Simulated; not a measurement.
# C2H9GeP: results and run times by method

C2H9GeP (SMILES [CH3][GeH]([CH3])[PH2]) has 13 atoms, and is taken here as neutral and with spin multiplicity 3, which need not be its ground state. A run at the B2PLYP/def2-TZVP level (201 basis functions) finished in 21 s, on 4 threads of an Intel Xeon 6975P-C (Granite Rapids). Every run below took under a minute.

Neighbour distances include: Ge–P 2.33 Å, Ge–C 1.96 Å, Ge–H 1.55 Å, P–H 1.42 Å. Single points with forces, computed with an electronic-structure code. Each one ran with 4 threads of an Intel Xeon 6975P-C (Granite Rapids).
- CAM-B3LYP-D4 (6-31G*, 96 functions; restricted open-shell): 4.8 s; energy −2499.55900 hartree, dipole 0.97 D
- B2PLYP (def2-TZVP, 201 functions; 16 frozen orbitals; unrestricted): 21 s; energy −2499.25048 hartree

No cost ratio is given, since the runs differ in settings.

The B2PLYP/def2-TZVP run was launched with `dft run in.yaml --threads 4 --pin off --events-out ev --progress --plain --max-ram 10444MiB`.

Times are wall-clock times, each measured once on a shared host, where other jobs can slow it. The times of the program are those of a development build of December 2026. Unless noted, its times include a search for a lower state from other starts. Results belong to these settings; their convergence is not shown here.
